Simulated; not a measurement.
The cost of calculations on CH2F4Sn

CH2F4Sn has 8 atoms, and is taken here with a charge of +1 and with spin multiplicity 2. A run at the CCSD(T)/def2-TZVPP level (233 basis functions) finished in 26 s, on one NVIDIA H100 GPU and 2 threads of an AMD EPYC 7R13 (Zen 3). Every run below took under a minute.

Neighbour distances: Sn–F 1.92 Å, Sn–C 2.20 Å, C–F 1.34 to 1.35 Å, Sn–H 1.70 Å. Single points, computed with an electronic-structure code. Settings: unrestricted; core potential.

Method     Basis                       Energy (hartree)  Correlation energy (hartree)  Wall time  Hardware                                            Notes
PBE-D4     def2-TZVPP (233 functions)  −652.37400        –                             17 s       2 threads, AMD EPYC 7R13 (Zen 3)
r²SCAN-D4  def2-TZVPP (233 functions)  −652.68448        –                             26 s       2 threads, AMD EPYC 7R13 (Zen 3)
B3LYP-D4   def2-TZVPP (233 functions)  −652.85263        –                             22 s       2 threads, AMD EPYC 7R13 (Zen 3)
PBE0-D4    def2-TZVPP (233 functions)  −652.35809        –                             16 s       2 threads, AMD EPYC 7R13 (Zen 3)
ωB97M-V    def2-TZVPP (233 functions)  −652.61052        –                             40 s       2 threads, AMD EPYC 7R13 (Zen 3)
B2PLYP     def2-TZVPP (233 functions)  −652.31608        –                             30 s       2 threads, AMD EPYC 7R13 (Zen 3)                    9 frozen orbitals
MP2        def2-QZVPP (427 functions)  −651.72797        −1.78237                      27 s       1 × NVIDIA H100 + 2 threads, AMD EPYC 7R13 (Zen 3)  9 frozen orbitals
CCSD(T)    def2-TZVPP (233 functions)  −651.44249        −1.51982                      26 s       1 × NVIDIA H100 + 2 threads, AMD EPYC 7R13 (Zen 3)  9 frozen orbitals

No ratio to PBE-D4/def2-TZVPP is drawn for the higher levels, because of different hardware or settings or searches for a lower state.

The CCSD(T)/def2-TZVPP run was launched with:
    dft run in.yaml --threads 2 --pin off --events-out ev --progress --plain --max-ram 22528MiB --backend cuda --devices 0, --max-vram 18GiB

Each time is the wall time of a single run on a host shared with other jobs, which makes it rough. Other jobs may have used the GPU too. The program was a development build of December 2026, and later builds may differ in speed. Unless noted, its times include a search for a lower state from other starts. Results belong to these settings; their convergence is not shown here.
